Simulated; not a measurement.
The cost of calculations on C6H18BrHfN3

C6H18BrHfN3 has 29 atoms, and is taken here as neutral and with spin multiplicity 1. A run at the CCSD(T)/def2-TZVPP level (635 basis functions) finished in 2.9 min, on one NVIDIA H100 GPU and 11 threads of an AMD EPYC 7R13 (Zen 3). Every run below took under five minutes.

Neighbour distances include: Hf–Br 2.56 Å, Hf–N 2.03 Å, Hf–C 2.99 Å, C–N 1.44 to 1.45 Å. Single points, run with an electronic-structure code. Settings: core potential. Each one ran with one NVIDIA H100 GPU and 11 threads of an AMD EPYC 7R13 (Zen 3).

Method      Basis                        Energy (hartree)  Correlation energy (hartree)  HOMO–LUMO gap (eV)  Dipole (D)  Wall time  Notes
LDA         def2-TZVPP (635 functions)   −3018.95805       –                             4.27                –           2.5 s
revPBE-D4   def2-TZVPP (635 functions)   −3026.00415       –                             4.42                –           2.5 s
B97M-V      def2-TZVPP (635 functions)   −3025.76261       –                             4.91                –           3.9 s
r²SCAN-D4   def2-TZVPP (635 functions)   −3026.01084       –                             4.84                3.32        3.3 s      also forces
HSE06-D4    def2-TZVPP (635 functions)   −3025.43686       –                             5.72                –           3.1 s
PBE0-D4     def2-TZVPP (635 functions)   −3025.45859       –                             6.50                –           2.6 s
r²SCANh-D4  def2-TZVPP (635 functions)   −3025.97483       –                             5.62                –           3.9 s
B2PLYP      def2-TZVPP (635 functions)   −3025.38855       –                             –                   –           6.5 s      18 frozen orbitals
MP2         def2-QZVPP (1223 functions)  −3024.10301       −2.78383                      –                   –           10 s       18 frozen orbitals
RPA@PBE     def2-TZVPP (635 functions)   −3024.80714       −3.69624                      –                   –           5.0 s      18 frozen orbitals
CCSD(T)     def2-TZVPP (635 functions)   −3023.73682       −2.48646                      –                   –           2.9 min    18 frozen orbitals

No ratio to LDA/def2-TZVPP is drawn for the higher levels, because of different settings or a GPU on a shared host.

The CCSD(T)/def2-TZVPP run was launched with:
    dft run in.yaml --threads 11 --pin off --events-out ev --progress --plain --max-ram 174080MiB --backend cuda --devices 0, --max-vram 75GiB

Each time is the wall time of a single run on a host shared with other jobs, which makes it rough. The times of the program are those of a development build of December 2026. Unless noted, its times include a search for a lower state from other starts. The results hold for the settings shown, and need not be converged.
